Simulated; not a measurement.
# What CAM-B3LYP and RPA@HF cost for Ge2H5OF

Ge2H5OF (SMILES [F][GeH2][O][GeH3]) has 9 atoms, and is taken here as neutral and with spin multiplicity 3, which need not be its ground state. A run at the RPA@HF/ANO-RCC-VTZP level (216 basis functions) took 56 s, on 4 threads of an Intel Xeon Platinum 8375C (Ice Lake).

Neighbour distances: Ge–F 1.73 Å, Ge–O 1.75 to 1.78 Å, Ge–H 1.53 to 1.54 Å. Single points, run with an electronic-structure code. Each one ran with 4 threads of an Intel Xeon Platinum 8375C (Ice Lake).

| Method | Basis | Energy (hartree) | Correlation energy (hartree) | Dipole (D) | Wall time | Notes |
| --- | --- | --- | --- | --- | --- | --- |
| CAM-B3LYP-D3(BJ)-ATM | aug-cc-pVDZ (163 functions) | −4332.06124 | – | 1.95 | 21 s | unrestricted; also forces |
| RPA@HF | ANO-RCC-VTZP (216 functions) | −4373.09228 | −1.61415 | – | 56 s | 20 frozen orbitals; restricted open-shell |

No cost ratio is given, since the runs differ in settings.

The RPA@HF/ANO-RCC-VTZP run was launched with `dft run in.yaml --threads 4 --pin off --events-out ev --progress --plain --max-ram 10444MiB`.

Times are wall-clock times, each measured once on a shared host, where other jobs can slow it. The times of the program are those of a development build of December 2026. Unless noted, its times include a search for a lower state from other starts. The results hold for the settings shown, and need not be converged.
